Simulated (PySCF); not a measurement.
# Timings for SiI3Cl: PBE, CCSD(T) and more

SiI3Cl has 5 atoms, and is taken here as neutral and with spin multiplicity 1. A run at the CCSD(T)/def2-SVP level (114 basis functions) took 3.5 min in PySCF, on 2 threads of an Arm Neoverse V1. Every run below took under five minutes.

Neighbour distances: Si–I 2.42 Å, Si–Cl 2.04 Å. Single points, run with PySCF 2.14.0. Settings: density fitting; core potential. Each one ran with 2 threads of an Arm Neoverse V1.

| Method | Basis | Energy (hartree) | Correlation energy (hartree) | HOMO–LUMO gap (eV) | Dipole (D) | Wall time | Notes |
| --- | --- | --- | --- | --- | --- | --- | --- |
| PBE-D4 | def2-TZVPP (234 functions) | −1642.66476 | – | 3.53 | 0.39 | 38 s |  |
| SVWN5 | def2-TZVPP (234 functions) | −1639.18894 | – | 3.45 | 0.39 | 28 s |  |
| r²SCAN-D4 | def2-TZVPP (234 functions) | −1643.31993 | – | 4.02 | 0.38 | 71 s |  |
| B3LYP-D4 | def2-TZVPP (234 functions) | −1643.35022 | – | 4.93 | 0.40 | 50 s |  |
| PBE0-D4 | def2-TZVPP (234 functions) | −1642.80417 | – | 5.41 | 0.41 | 47 s |  |
| ωB97M-V | def2-TZVPP (234 functions) | −1642.93529 | – | 9.29 | 0.36 | 2.0 min |  |
| PBE-QIDH | def2-TZVPP (234 functions) | −1642.16963 | – | – | – | 39 s | 22 frozen orbitals |
| MP2 | def2-TZVPP (234 functions) | −1640.40550 | −1.79310 | – | – | 17 s | 22 frozen orbitals |
| CCSD(T) | def2-SVP (114 functions) | −1638.94080 | −0.62569 | – | – | 3.5 min | 22 frozen orbitals |

On like hardware and at like settings, ωB97M-V/def2-TZVPP took about 3.1 times as long as PBE-D4/def2-TZVPP, PBE-QIDH/def2-TZVPP about as long and MP2/def2-TZVPP about 0.44 times. A ratio under one can come from fewer iterations or a quieter host. No ratio to PBE-D4/def2-TZVPP is drawn for CCSD(T)/def2-SVP, since the runs differ in settings.

The CCSD(T)/def2-SVP run was launched with `python input.py`.

Each time is the wall time of a single run on a host shared with other jobs, which makes it rough. The results hold for the settings shown, and need not be converged.
